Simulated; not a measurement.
# What PBE and CCSDTQ cost for GaAsH2

GaAsH2 has 4 atoms, and is taken here with a charge of +1 and with spin multiplicity 2. A run at the CCSDTQ/cc-pVDZ level (64 basis functions) needed 38 s, on one NVIDIA H100 GPU and 2 threads of an AMD EPYC 7R13 (Zen 3).

Neighbour distances: Ga–As 2.42 Å, Ga–H 1.57 Å. Single points, run with an electronic-structure code.

| Method | Basis | Energy (hartree) | Correlation energy (hartree) | Wall time | Hardware | Notes |
| --- | --- | --- | --- | --- | --- | --- |
| PBE | cc-pVDZ (64 functions) | −4160.86274 | – | 15 s | 1 thread, AMD EPYC 7R13 (Zen 3) | unrestricted |
| r²SCAN | cc-pVDZ (64 functions) | −4161.46507 | – | 44 s | 1 thread, AMD EPYC 7R13 (Zen 3) | unrestricted |
| HF | cc-pVDZ (64 functions) | −4158.22860 | – | 11 s | 1 thread, AMD EPYC 7R13 (Zen 3) | unrestricted |
| B3LYP | cc-pVDZ (64 functions) | −4161.58779 | – | 11 s | 1 thread, AMD EPYC 7R13 (Zen 3) | unrestricted |
| PBE0 | cc-pVDZ (64 functions) | −4160.96493 | – | 9.5 s | 1 thread, AMD EPYC 7R13 (Zen 3) | unrestricted |
| ωB97M-V | cc-pVDZ (64 functions) | −4161.25871 | – | 45 s | 1 thread, AMD EPYC 7R13 (Zen 3) | unrestricted |
| B2PLYP | cc-pVDZ (64 functions) | −4160.65178 | – | 20 s | 1 thread, AMD EPYC 7R13 (Zen 3) | 28 frozen orbitals; unrestricted |
| RPA@PBE | cc-pVDZ (64 functions) | −4158.45693 | −0.28974 | 20 s | 1 thread, AMD EPYC 7R13 (Zen 3) | 28 frozen orbitals; unrestricted |
| CCSD(T) | cc-pVDZ (64 functions) | −4158.38110 | −0.15250 | 66 s | 1 thread, AMD EPYC 7R13 (Zen 3) | 28 frozen orbitals; unrestricted |
| CCSD(T) | cc-pVTZ (114 functions) | −4158.55676 | −0.18209 | 25 s | 1 × NVIDIA H100 + 2 threads, AMD EPYC 7R13 (Zen 3) | 28 frozen orbitals; unrestricted; also forces |
| CCSDT(Q) | cc-pVTZ (114 functions) | −4158.55942 | −0.18475 | 1.8 min | 1 × NVIDIA H100 + 2 threads, AMD EPYC 7R13 (Zen 3) | 28 frozen orbitals; unrestricted |
| CCSDTQ | cc-pVDZ (64 functions) | −4158.38319 | −0.16484 | 38 s | 1 × NVIDIA H100 + 2 threads, AMD EPYC 7R13 (Zen 3) | 28 frozen orbitals; restricted open-shell |

No ratio to PBE/cc-pVDZ is drawn for the higher levels, because of different hardware or settings or searches for a lower state. ⟨S²⟩ of the unrestricted determinant reaches 1.40, against 0.75 for a pure spin state. CCSDT(Q)/cc-pVTZ lies 2.66 millihartree below CCSD(T)/cc-pVTZ. The T1 diagnostic reaches 0.084, so coupled cluster is less dependable here than usual.

The CCSDTQ/cc-pVDZ run was launched with `dft run in.yaml --threads 2 --pin off --events-out ev --progress --plain --max-ram 24576MiB --backend cuda --devices 0, --max-vram 18GiB`.

Times are wall-clock times, each measured once on a shared host, where other jobs can slow it. Other jobs may have used the GPU too. The program was a development build of December 2026, and later builds may differ in speed. Unless noted, its times include a search for a lower state from other starts. The results hold for the settings shown, and need not be converged.
